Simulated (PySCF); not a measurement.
# The cost of calculations on C8H7PS

C8H7PS (SMILES C#Cc1ccpc(SC)c1) has 17 atoms, and is taken here as neutral and with spin multiplicity 1. An NMR calculation at the PBE0/pcSseg-1 level (219 basis functions) took 35 s in PySCF, on 1 thread of an Arm Neoverse V2. Every run below took under a minute.

Neighbour distances: C–S 1.76 to 1.80 Å, C–P 1.74 to 1.76 Å, C–C 1.21 to 1.43 Å, C–H 1.07 to 1.10 Å. NMR calculations, run with PySCF 2.14.0 (with in-house routines). Settings: pcSseg-1 (219 functions); density fitting. Hardware for each run: 1 thread of an Arm Neoverse V2.

| Method | Mean C shielding (ppm) | Mean H shielding (ppm) | HOMO–LUMO gap (eV) | Wall time | Notes |
| --- | --- | --- | --- | --- | --- |
| PBE0 | 65.0 | 25.99 | 4.32 | 35 s | continuum solvent, dichloromethane |
| ωB97X-D | 64.2 | 26.34 | 7.57 | 45 s |  |

No cost ratio is given, since the runs differ in settings.

Each time is the wall time of a single run on a host shared with other jobs, which makes it rough. Results belong to these settings; their convergence is not shown here.
